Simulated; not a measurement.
# The cost of calculations on LaSc5O9

The system is a crystal of composition LaSc5O9. A run at the HSE06 level (15 atoms, 4×4×2 k mesh) needed 1.8 min, on one NVIDIA H100 GPU and 2 threads of an AMD EPYC 7R13 (Zen 3). Every run below took under five minutes.

Cell: 15 atoms, space group Cm, edges of 7.058, 7.058 and 8.156 Å, angles of 97.8°, 97.8° and 26.7°, 12.07 Å³ per atom. Single points with forces, stress and bands on a path, computed with an electronic-structure code. Settings: no spin polarisation. Each one ran with one NVIDIA H100 GPU and 2 threads of an AMD EPYC 7R13 (Zen 3).

| Method | Basis | k mesh | Gap (eV) | Pressure (GPa) | Largest force (eV/Å) | Wall time | Notes |
| --- | --- | --- | --- | --- | --- | --- | --- |
| PBE | PAW, 420 eV | 8×8×4 | 3.30 | 3.0 | 0.099 | 21 s |  |
| r²SCAN | PAW, 500 eV | 8×8×4 | 3.73 | 0.0 | 0.004 | 20 s | also fields on a grid |
| HSE06 | PAW, 420 eV | 4×4×2 | 4.82 | −0.9 | 0.169 | 1.8 min | also fields on a grid |
| PBE0 | PAW, 420 eV | 4×4×2 | 5.58 | −0.9 | 0.157 | 2.1 min | also fields on a grid |

No ratio to PBE is drawn for r²SCAN, HSE06 or PBE0, since the runs differ in settings.

Starting cell: 15 atoms, space group Cm, edges of 7.120, 7.120 and 8.189 Å, angles of 98°, 98° and 26.7°, 12.30 Å³ per atom. Relaxation of cell and atoms, run with an electronic-structure code. Further output: fields on a grid. Settings: plane waves to 500 eV with PAW; an 8×8×4 k mesh; no spin polarisation. r²SCAN took 76 s on one NVIDIA H100 GPU and 2 threads of an AMD EPYC 7R13 (Zen 3). Result: relaxed volume 12.07 Å³/atom, gap 3.73 eV.

Times are wall-clock times, each measured once on a shared host, where other jobs can slow it. Other jobs may have used the GPU too. The times of the program are those of a development build of December 2026. Gaps are read on the k mesh, which can miss the band edges. Results belong to these settings; their convergence is not shown here.
